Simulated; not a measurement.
# The cost of calculations on C4H7FOS2

C4H7FOS2 (SMILES CC1SCC(F)S1=O) has 15 atoms, and is taken here as neutral and with spin multiplicity 1. A run at the r²SCAN-D4/def2-SVP level (155 basis functions) needed 2.1 s, on 4 threads of an Arm Neoverse V2. Every run below took under ten seconds.

Neighbour distances include: S–O 1.45 Å, C–S 1.81 to 1.88 Å, C–F 1.36 Å, C–C 1.50 to 1.51 Å. Single points, computed with an electronic-structure code. Hardware for each run: 4 threads of an Arm Neoverse V2.

| Method | Basis | Energy (hartree) | Wall time | Notes |
| --- | --- | --- | --- | --- |
| r²SCAN-D4 | def2-SVP (155 functions) | −1127.30526 | 2.1 s | no search from other starts |
| HF | STO-3G (55 functions) | −1111.77348 | 0.20 s |  |

No ratio is drawn from the two times, since the runs differ in settings.

The r²SCAN-D4/def2-SVP run was launched with `dft run input.yaml --threads 4 --pin off --max-ram 7830MiB --events-out events.jsonl --progress --plain --runs-dir runs`.

Times are wall-clock times, each measured once on a shared host, where other jobs can slow it. The times of the program are those of a development build of December 2026. Unless noted, its times include a search for a lower state from other starts. Results belong to these settings; their convergence is not shown here.
